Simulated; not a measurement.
The cost of calculations on AlSnH6OCl

AlSnH6OCl has 10 atoms, and is taken here as neutral and with spin multiplicity 1. A geometry optimisation at the B3LYP/def2-SVP level (106 basis functions) took 59 s, on 2 threads of an Arm Neoverse V1. Every run below took under five minutes.

Neighbour distances at the start include: Sn–Cl 2.41 Å, Al–O 1.72 Å, Sn–H 1.71 to 1.72 Å, Al–H 1.58 to 1.60 Å. No bond of normal length joins SnH3Cl and AlH3O, which come within 2.57 Å. Geometry optimisation, run with an electronic-structure code. Settings: def2-SVP (106 functions); core potential. B3LYP took 59 s on 2 threads of an Arm Neoverse V1. Result: energy −995.64086 hartree, dipole 1.50 D.

Neighbour distances at the start include: Sn–Cl 2.35 Å, Al–O 1.71 Å, Sn–H 1.70 to 1.73 Å, Al–H 1.58 to 1.59 Å. No bond of normal length joins SnH3Cl and AlH3O, which come within 1.86 Å. Geometry optimisation, run with an electronic-structure code. Settings: def2-SVP (106 functions); core potential. PBE0 took 2.3 min on 2 threads of an Arm Neoverse V2. Result: energy −995.20819 hartree, dipole 5.49 D.

The B3LYP run was launched with:
    dft run input.yaml --threads 2 --pin off --max-ram 3072MiB --backend cpu --events-out ev --progress --plain --runs-dir out

Times are wall-clock times, each measured once on a shared host, where other jobs can slow it. The program was a development build of December 2026, and later builds may differ in speed. Unless noted, its times include a search for a lower state from other starts. The results hold for the settings shown, and need not be converged.
